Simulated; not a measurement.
# C30H20N6 at 2 levels of theory: results, times and hardware

C30H20N6 has 56 atoms, and is taken here with a charge of +1 and with spin multiplicity 2. A run at the PBE0-D4/def2-SVP level (604 basis functions) took 21 s, on one NVIDIA H100 GPU and 2 threads of an AMD EPYC 7R13 (Zen 3). Every run below took under a minute.

Neighbour distances: C–N 1.33 to 1.35 Å, C–C 1.39 to 1.48 Å, C–H 1.10 to 1.11 Å. Single points, run with an electronic-structure code. Settings: def2-SVP (604 functions); unrestricted; no search from other starts; density fitting. Hardware for each run: one NVIDIA H100 GPU and 2 threads of an AMD EPYC 7R13 (Zen 3).

| Method | Energy (hartree) | Wall time | Notes |
| --- | --- | --- | --- |
| PBE-D4 | −1480.73099 | 35 s | started from an earlier run |
| PBE0-D4 | −1480.79184 | 21 s |  |

No ratio is drawn from the two times, since the runs differ in settings.

The PBE0-D4 run was launched with `dft run in.yaml --threads 2 --pin off --events-out ev --progress --plain --max-ram 32768MiB --backend cuda --devices 0, --max-vram 18GiB`.

Each time is the wall time of a single run on a shared host, where other jobs can slow it. Other jobs may have used the GPU too. The program was a development build of December 2026, and later builds may differ in speed. The results hold for the settings shown, and need not be converged.
